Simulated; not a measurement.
# What PBE and G₀W₀@PBE cost for BaI2

The system is a crystal of composition BaI2. A run at the G₀W₀@PBE level (3 atoms, 4×4×4 k mesh) took 87 s, on one NVIDIA H100 GPU and 2 threads of an AMD EPYC 7R13 (Zen 3). Every run below took under five minutes.

Cell: 3 atoms, space group Fm-3m, edges of 5.885 Å, angles of 60°, 48.05 Å³ per atom. Single points, computed with an electronic-structure code. Settings: a 4×4×4 k mesh; no spin polarisation.

| Method | Basis | Gap (eV) | Pressure (GPa) | Wall time | Hardware | Notes |
| --- | --- | --- | --- | --- | --- | --- |
| PBE | PAW, 420 eV | 3.60 | 0.1 | 1.6 s | 4 threads, Arm Neoverse N1 | also forces and stress |
| r²SCAN | PAW, 500 eV | 4.01 | 0.0 | 3.7 s | 2 threads, Arm Neoverse V1 | also forces and stress |
| HSE06 | PAW, 420 eV | 4.51 | −0.1 | 65 s | 4 threads, Arm Neoverse V1 | also forces, stress, bands on a path and fields on a grid |
| PBE0 | PAW, 420 eV | 5.21 | −0.1 | 2.0 min | 2 threads, Arm Neoverse V1 | also forces, stress and bands on a path |
| G₀W₀@HSE06 | PAW, 420 eV | 5.76 | – | 60 s | 1 × NVIDIA H100 + 2 threads, AMD EPYC 7R13 (Zen 3) | 790 empty bands; screening to 180 eV; contour deformation |
| G₀W₀@PBE | PAW, 420 eV | 5.40 | – | 87 s | 1 × NVIDIA H100 + 2 threads, AMD EPYC 7R13 (Zen 3) | 1533 empty bands; screening to 260 eV; contour deformation |
| G₀W₀@PBE0 | PAW, 420 eV | 5.98 | – | 1.8 min | 1 × NVIDIA H100 + 2 threads, AMD EPYC 7R13 (Zen 3) | 790 empty bands; screening to 180 eV; contour deformation |

No ratio to PBE is drawn for the higher levels, since the runs differ in hardware and settings. From PBE to HSE06 the gap goes from 3.60 to 4.51 eV. The 5.76 eV of G₀W₀@HSE06 is a quasiparticle gap; its starting point has 4.51 eV.

The starting cell is the same as above. Relaxation of cell and atoms, run with an electronic-structure code. Settings: plane waves to 420 eV with PAW; a 4×4×4 k mesh; no spin polarisation. HSE06 took 1.7 min on 2 threads of an Arm Neoverse V1. Result: relaxed volume 47.91 Å³/atom, gap 4.50 eV.

Starting cell: 3 atoms, space group Fm-3m, edges of 5.901 Å, angles of 60°, 48.44 Å³ per atom. Relaxations of cell and atoms, computed with an electronic-structure code. Settings: a 6×6×6 k mesh; no spin polarisation. Hardware for each run: 2 threads of an Arm Neoverse V1.

| Method | Basis | Relaxed volume (Å³/atom) | Gap (eV) | Wall time |
| --- | --- | --- | --- | --- |
| LDA | PAW, 420 eV | 43.32 | 3.26 | 9.2 s |
| r²SCAN | PAW, 500 eV | 48.05 | 4.01 | 18 s |

No ratio is drawn from the two times, since the runs differ in settings.

The r²SCAN (relaxation) run was launched with `dft run input.yaml --threads 2 --pin off --max-ram 2211MiB --backend cpu --events-out ev --progress --plain --runs-dir out`.

Each time is the wall time of a single run on a shared host, where other jobs can slow it. Other jobs may have used the GPU too. The program was a development build of December 2026, and later builds may differ in speed. Gaps are read on the k mesh, which can miss the band edges. Results belong to these settings; their convergence is not shown here.
